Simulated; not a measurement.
# How long does CCSD(T) take for C4H6NiO2?

C4H6NiO2 has 13 atoms, and is taken here as neutral and with spin multiplicity 3, which need not be its ground state. A run at the CCSD(T)/def2-SVP level (145 basis functions) finished in 8.4 min, on 4 threads of an Arm Neoverse N1, building on an earlier run.

Neighbour distances: Ni–C 1.86 to 1.99 Å, C–O 1.14 Å, C–H 1.10 Å. Single points, computed with an electronic-structure code. Settings: unrestricted; no search from other starts. Hardware for each run: 4 threads of an Arm Neoverse N1.

| Method | Basis | Energy (hartree) | Correlation energy (hartree) | Wall time | Notes |
| --- | --- | --- | --- | --- | --- |
| PBE-D4 | def2-TZVP (267 functions) | −1814.34790 | – | 11 s | started from an earlier run |
| r²SCAN-D4 | def2-TZVP (267 functions) | −1814.75080 | – | 24 s | started from an earlier run |
| HF | STO-3G (54 functions) | −1790.86965 | – | 2.7 s |  |
| LC-ωPBE | def2-TZVP (267 functions) | −1814.48830 | – | 21 s | started from an earlier run |
| PBE0-D4 | def2-TZVP (267 functions) | −1814.30431 | – | 24 s | started from an earlier run |
| PBE-QIDH | def2-TZVP (267 functions) | −1814.03578 | – | 46 s | 11 frozen orbitals; started from an earlier run |
| MP2 | def2-TZVP (267 functions) | −1813.27427 | −1.71104 | 28 s | 11 frozen orbitals; started from an earlier run |
| CCSD(T) | def2-SVP (145 functions) | −1812.39395 | −1.39696 | 8.4 min | 11 frozen orbitals; started from an earlier run |

No ratio to PBE-D4/def2-TZVP is drawn for the higher levels, because of different settings or a start from an earlier run. ⟨S²⟩ of the unrestricted determinant reaches 2.67, against 2.00 for a pure spin state. The T1 diagnostic reaches 0.052, so coupled cluster is less dependable here than usual.

The CCSD(T)/def2-SVP run was launched with `dft run in.yaml --threads 4 --pin off --events-out ev --progress --plain --max-ram 4787MiB`.

Each time is the wall time of a single run on a shared host, where other jobs can slow it. The program was a development build of December 2026, and later builds may differ in speed. Results belong to these settings; their convergence is not shown here.
